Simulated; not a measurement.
What HF and r²SCAN cost for CH4NSn

CH4NSn (SMILES [NH-][CH2][SnH]) has 7 atoms, and is taken here with a charge of −1 and with spin multiplicity 3, which need not be its ground state. A run at the r²SCAN-D4/def2-SVPD level (104 basis functions) finished in 3.6 s, on 2 threads of an Arm Neoverse V2. Every run below took under ten seconds.

Neighbour distances include: Sn–C 2.50 Å, C–N 1.35 Å, Sn–H 1.90 Å, N–H 1.02 Å. Single points, run with an electronic-structure code. Settings: unrestricted. Each run used 2 threads of an Arm Neoverse V2.

Method     Basis                      Energy (hartree)  Wall time  Notes
r²SCAN-D4  def2-SVPD (104 functions)  −309.47738        3.6 s      no search from other starts; core potential
HF         STO-3G (41 functions)      −6056.49832       0.70 s

No ratio is drawn from the two times, since the runs differ in settings. The highest filled level lies above zero in at least one run, where the extra charge is then held only by the finite basis.

The r²SCAN-D4/def2-SVPD run was launched with:
    dft run input.yaml --threads 2 --pin off --max-ram 4350MiB --events-out events.jsonl --progress --plain --runs-dir runs

Times are wall-clock times, each measured once on a host shared with other jobs, which makes it rough. The times of the program are those of a development build of December 2026. Unless noted, its times include a search for a lower state from other starts. Results belong to these settings; their convergence is not shown here.
